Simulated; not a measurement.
# How long does CCSD(T) take for C6H8CuNO?

C6H8CuNO has 17 atoms, and is taken here as neutral and with spin multiplicity 1. A run at the CCSD(T)/def2-SVP level (183 basis functions) finished in 2.1 min, on 4 threads of an Arm Neoverse V2, building on an earlier run. Every run below took under five minutes.

Neighbour distances include: Cu–O 1.77 Å, Cu–N 1.85 Å, C–O 1.38 Å, C–N 1.36 Å. Single points, computed with an electronic-structure code. Settings: no search from other starts. Hardware for each run: 4 threads of an Arm Neoverse V2.

| Method | Basis | Energy (hartree) | Correlation energy (hartree) | HOMO–LUMO gap (eV) | Dipole (D) | Wall time | Notes |
| --- | --- | --- | --- | --- | --- | --- | --- |
| PBE-D4 | def2-TZVP (341 functions) | −2003.44246 | – | 1.35 | – | 4.9 s | started from an earlier run |
| B97M-V | def2-TZVP (341 functions) | −2003.75050 | – | 1.62 | – | 22 s | started from an earlier run |
| r²SCAN-D4 | def2-TZVP (341 functions) | −2003.90223 | – | 1.56 | 7.61 | 12 s | started from an earlier run; also forces |
| HF | 6-31G (115 functions) | −1999.67478 | – | 9.43 | – | 1.1 s |  |
| LC-ωPBE | def2-TZVP (341 functions) | −2003.64255 | – | 7.70 | – | 7.5 s | started from an earlier run |
| PBE0-D4 | def2-TZVP (341 functions) | −2003.44661 | – | 3.10 | – | 10 s | started from an earlier run |
| ωB97X-V | def2-TZVP (341 functions) | −2003.83117 | – | 7.43 | – | 25 s | started from an earlier run |
| MP2 | def2-TZVP (341 functions) | −2002.08379 | −1.85102 | – | – | 13 s | 17 frozen orbitals; started from an earlier run |
| RPA@PBE | def2-TZVP (341 functions) | −2002.84151 | −2.75050 | – | – | 18 s | 17 frozen orbitals; started from an earlier run |
| CCSD(T) | def2-SVP (183 functions) | −2001.15220 | −1.55173 | – | – | 2.1 min | 17 frozen orbitals; started from an earlier run |

No ratio to PBE-D4/def2-TZVP is drawn for the higher levels, because of different settings or a start from an earlier run.

The CCSD(T)/def2-SVP run was launched with `dft run in.yaml --threads 4 --pin off --events-out ev --progress --plain --max-ram 4787MiB`.

Each time is the wall time of a single run on a shared host, where other jobs can slow it. The program was a development build of December 2026, and later builds may differ in speed. Results belong to these settings; their convergence is not shown here.
